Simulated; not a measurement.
# How long does MP2 take for C3Ge5?

C3Ge5 has 8 atoms, and is taken here as neutral and with spin multiplicity 1. A run at the MP2/def2-SVP level (202 basis functions) took 13 s, on 4 threads of an Arm Neoverse V1, building on an earlier run. Every run below took under a minute.

Neighbour distances: Ge–Ge 2.54 to 2.81 Å, Ge–C 1.81 to 2.44 Å, C–C 1.42 to 1.44 Å. Single points, computed with an electronic-structure code. Settings: no search from other starts; started from an earlier run. Each one ran with 4 threads of an Arm Neoverse V1.

| Method | Basis | Energy (hartree) | Correlation energy (hartree) | HOMO–LUMO gap (eV) | Dipole (D) | Wall time | Notes |
| --- | --- | --- | --- | --- | --- | --- | --- |
| PBE-D4 | def2-TZVP (333 functions) | −10497.62925 | – | 1.39 | 0.61 | 12 s | also forces |
| r²SCAN-D4 | def2-TZVP (333 functions) | −10499.18408 | – | 1.60 | – | 21 s |  |
| BHLYP-D4 | def2-TZVP (333 functions) | −10499.11707 | – | 4.18 | – | 24 s |  |
| PBE0-D4 | def2-TZVP (333 functions) | −10497.86334 | – | 2.79 | – | 24 s |  |
| r²SCAN0-D4 | def2-TZVP (333 functions) | −10499.05832 | – | 2.92 | – | 33 s |  |
| MP2 | def2-SVP (202 functions) | −10490.35035 | −1.48928 | – | – | 13 s | 48 frozen orbitals |

No ratio to PBE-D4/def2-TZVP is drawn for the higher levels, since the runs differ in settings.

The MP2/def2-SVP run was launched with `dft run in.yaml --threads 4 --pin off --events-out ev --progress --plain --max-ram 4787MiB`.

Each time is the wall time of a single run on a host shared with other jobs, which makes it rough. The program was a development build of December 2026, and later builds may differ in speed. Results belong to these settings; their convergence is not shown here.
